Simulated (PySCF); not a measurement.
The cost of calculations on C3H11NSi2

C3H11NSi2 (SMILES N[SiH]1CCC[SiH2]1) has 17 atoms, and is taken here as neutral and with spin multiplicity 1. An NMR calculation at the PBE0/pcSseg-1 level (171 basis functions) finished in 47 s in PySCF, on 1 thread of an Intel Xeon Platinum 8259CL (Cascade Lake).

Neighbour distances include: Si–Si 2.31 Å, Si–N 1.73 Å, Si–C 1.91 Å, C–C 1.53 Å. NMR calculations, computed with PySCF 2.14.0 (with in-house routines). Settings: density fitting. Each one ran with 1 thread of an Intel Xeon Platinum 8259CL (Cascade Lake).

Method   Basis                      Mean C shielding (ppm)  Mean H shielding (ppm)  HOMO–LUMO gap (eV)  Wall time  Notes
HCTH407  def2-SVPD (216 functions)  167.9                   29.87                   5.06                62 s
PBE0     pcSseg-1 (171 functions)   164.9                   29.84                   7.25                47 s       also field gradients and fields on a grid

No ratio is drawn from the two times, since the runs differ in settings.

Times are wall-clock times, each measured once on a host shared with other jobs, which makes it rough. The results hold for the settings shown, and need not be converged.
